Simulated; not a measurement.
CH3ClSiSn at 2 levels of theory: results, times and hardware

CH3ClSiSn (SMILES [Cl][SnH]1[CH2][Si]1) has 7 atoms, and is taken here as neutral and with spin multiplicity 1. A run at the r²SCAN-D4/def2-SVP level (91 basis functions) finished in 3.6 s, on 1 thread of an Arm Neoverse V1. Every run below took under ten seconds.

Neighbour distances include: Sn–Cl 2.43 Å, Sn–Si 2.96 Å, Sn–C 2.60 Å, Si–C 1.80 Å. Single points, run with an electronic-structure code. Hardware for each run: 1 thread of an Arm Neoverse V1.

Method     Basis                    Energy (hartree)  Wall time  Notes
r²SCAN-D4  def2-SVP (91 functions)  −1003.60641       3.6 s      no search from other starts; core potential
HF         STO-3G (53 functions)    −6742.55796       0.89 s

No ratio is drawn from the two times, since the runs differ in settings.

The r²SCAN-D4/def2-SVP run was launched with:
    dft run input.yaml --threads 1 --pin off --max-ram 2610MiB --events-out events.jsonl --progress --plain --runs-dir runs

Times are wall-clock times, each measured once on a host shared with other jobs, which makes it rough. The times of the program are those of a development build of December 2026. Unless noted, its times include a search for a lower state from other starts. Results belong to these settings; their convergence is not shown here.
